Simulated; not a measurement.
What HF and r²SCAN cost for CH4InSi

CH4InSi (SMILES [SiH3][CH][In]) has 7 atoms, and is taken here as neutral and with spin multiplicity 2. A run at the r²SCAN-D4/def2-SVP level (78 basis functions) took 4.5 s, on 1 thread of an Intel Xeon Platinum 8259CL (Cascade Lake). Every run below took under ten seconds.

Neighbour distances: In–C 2.30 Å, Si–C 1.85 Å, Si–H 1.48 to 1.49 Å, C–H 1.10 Å. Single points, run with an electronic-structure code. Settings: unrestricted. Hardware for each run: 1 thread of an Intel Xeon Platinum 8259CL (Cascade Lake).

Method     Basis                    Energy (hartree)  Wall time  Notes
r²SCAN-D4  def2-SVP (78 functions)  −519.96386        4.5 s      no search from other starts; core potential
HF         STO-3G (45 functions)    −6008.11592       3.9 s

No cost ratio is given, since the runs differ in settings.

The r²SCAN-D4/def2-SVP run was launched with:
    dft run input.yaml --threads 1 --pin off --max-ram 2610MiB --events-out events.jsonl --progress --plain --runs-dir runs

Times are wall-clock times, each measured once on a shared host, where other jobs can slow it. The program was a development build of December 2026, and later builds may differ in speed. Unless noted, its times include a search for a lower state from other starts. Results belong to these settings; their convergence is not shown here.
